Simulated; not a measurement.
# How long does r²SCAN take for CH6SeSi?

CH6SeSi (SMILES C[SeH]=[SiH2]) has 9 atoms, and is taken here as neutral and with spin multiplicity 1. A run at the r²SCAN-D4/def2-SVP level (94 basis functions) took 0.54 s, on 2 threads of an AMD EPYC 9R45 (Zen 5). Every run below took under ten seconds.

Neighbour distances include: Si–Se 2.40 Å, C–Se 1.95 Å, Se–H 1.49 Å, Si–H 1.48 to 1.49 Å. Single points, computed with an electronic-structure code. Each one ran with 2 threads of an AMD EPYC 9R45 (Zen 5).

| Method | Basis | Energy (hartree) | Wall time | Notes |
| --- | --- | --- | --- | --- |
| r²SCAN-D4 | def2-SVP (94 functions) | −2732.20547 | 0.54 s | no search from other starts |
| HF | STO-3G (38 functions) | −2699.94202 | 0.10 s |  |

No cost ratio is given, since the runs differ in settings.

The r²SCAN-D4/def2-SVP run was launched with `dft run input.yaml --threads 2 --pin off --max-ram 4350MiB --events-out events.jsonl --progress --plain --runs-dir runs`.

Each time is the wall time of a single run on a host shared with other jobs, which makes it rough. The times of the program are those of a development build of December 2026. Unless noted, its times include a search for a lower state from other starts. Results belong to these settings; their convergence is not shown here.
